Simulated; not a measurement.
# EuRh3B at 3 levels of theory: results, times and hardware

The system is a crystal of composition EuRh3B. A relaxation of cell and atoms at the r²SCAN level (5 atoms, 8×8×8 k mesh) finished in 19 s, on 8 threads of an Intel Xeon 6975P-C (Granite Rapids). Every run below took under a minute.

Starting cell: 5 atoms, space group Pm-3m, edges of 4.202 Å, angles of 90°, 14.84 Å³ per atom. Relaxations of cell and atoms, computed with an electronic-structure code. Further output: populations. Settings: an 8×8×8 k mesh; spin-polarised.

| Method | Basis | Relaxed volume (Å³/atom) | Gap (eV) | Net moment (μB) | Wall time | Hardware | Notes |
| --- | --- | --- | --- | --- | --- | --- | --- |
| PBE | PAW, 420 eV | 15.23 | none | 5.82 | 21 s | 8 threads, Arm Neoverse V1 | also fields on a grid |
| PBEsol | PAW, 420 eV | 14.60 | none | 6.02 | 17 s | 8 threads, Arm Neoverse V1 | also fields on a grid |
| r²SCAN | PAW, 500 eV | 15.00 | none | 5.47 | 19 s | 8 threads, Intel Xeon 6975P-C (Granite Rapids) |  |

No ratio to PBE is drawn for r²SCAN, since the runs differ in hardware and settings.

The r²SCAN run was launched with `dft run input.yaml --threads 8 --pin off --max-ram 14336MiB --backend cpu --events-out ev --progress --plain --runs-dir out`.

Times are wall-clock times, each measured once on a shared host, where other jobs can slow it. The program was a development build of December 2026, and later builds may differ in speed. Some runs may not have reached the lowest state. Results belong to these settings; their convergence is not shown here.
